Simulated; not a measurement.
# How long does PBE0 take for C2H6FGa?

C2H6FGa has 10 atoms, and is taken here with a charge of +1 and with spin multiplicity 2. A run at the PBE0-D4/def2-TZVP level (177 basis functions) took 4.0 s, on 4 threads of an Arm Neoverse V1, building on an earlier run.

Neighbour distances: Ga–F 1.78 Å, Ga–C 1.97 Å, C–H 1.10 Å. Single points, computed with an electronic-structure code. Settings: def2-TZVP (177 functions); unrestricted; no search from other starts; started from an earlier run. Each one ran with 4 threads of an Arm Neoverse V1.
- PBE-D4: 2.7 s; energy −2103.79403 hartree
- r²SCAN-D4: 6.5 s; energy −2104.18794 hartree
- PBE0-D4: 4.0 s; energy −2103.83627 hartree

No ratio to PBE-D4 is drawn for r²SCAN-D4 or PBE0-D4, because of a start from an earlier run.

The PBE0-D4 run was launched with `dft run in.yaml --threads 4 --pin off --events-out ev --progress --plain --max-ram 3916MiB`.

Each time is the wall time of a single run on a shared host, where other jobs can slow it. The program was a development build of December 2026, and later builds may differ in speed. Results belong to these settings; their convergence is not shown here.
